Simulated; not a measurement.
Timings for CoAuO2: PBE, HSE06 and more

The system is a crystal of composition CoAuO2. A run at the HSE06 level (4 atoms, 8×8×8 k mesh) finished in 3.8 min, on 4 threads of an Arm Neoverse V1. Every run below took under five minutes.

Cell: 4 atoms, space group R-3m, edges of 6.308 Å, angles of 26.4°, 10.95 Å³ per atom. Single points with forces and stress, run with an electronic-structure code. Settings: no spin polarisation.

Method  Basis        k mesh    Gap (eV)  Pressure (GPa)  Largest force (eV/Å)  Wall time  Hardware                    Notes
PBE     PAW, 420 eV  10×10×10  0.22      6.1             0.058                 3.2 s      4 threads, Arm Neoverse V1  also bands on a path and fields on a grid
r²SCAN  PAW, 500 eV  8×8×8     0.63      0.0             0.008                 6.7 s      2 threads, Arm Neoverse V1
HSE06   PAW, 420 eV  8×8×8     1.49      −1.1            0.009                 3.8 min    4 threads, Arm Neoverse V1  also bands on a path

No ratio to PBE is drawn for r²SCAN or HSE06, since the runs differ in hardware or settings.

Starting cell: 4 atoms, space group R-3m, edges of 6.383 Å, angles of 26.3°, 11.28 Å³ per atom. Relaxations of cell and atoms, computed with an electronic-structure code. Settings: a 10×10×10 k mesh; no spin polarisation. Each run used 2 threads of an Intel Xeon Platinum 8488C (Sapphire Rapids).

Method  Basis              Relaxed volume (Å³/atom)  Gap (eV)  Wall time  Notes
PBE     all-electron LAPW  12.13                     0.17      3.9 min
r²SCAN  PAW, 500 eV        10.95                     0.63      52 s       also fields on a grid

No cost ratio is given, since the runs differ in settings.

The HSE06 run was launched with:
    dft run input.yaml --threads 4 --pin off --max-ram 4608MiB --backend cpu --events-out ev --progress --plain --runs-dir out

Times are wall-clock times, each measured once on a shared host, where other jobs can slow it. The times of the program are those of a development build of December 2026. Gaps are read on the k mesh, which can miss the band edges. The results hold for the settings shown, and need not be converged.
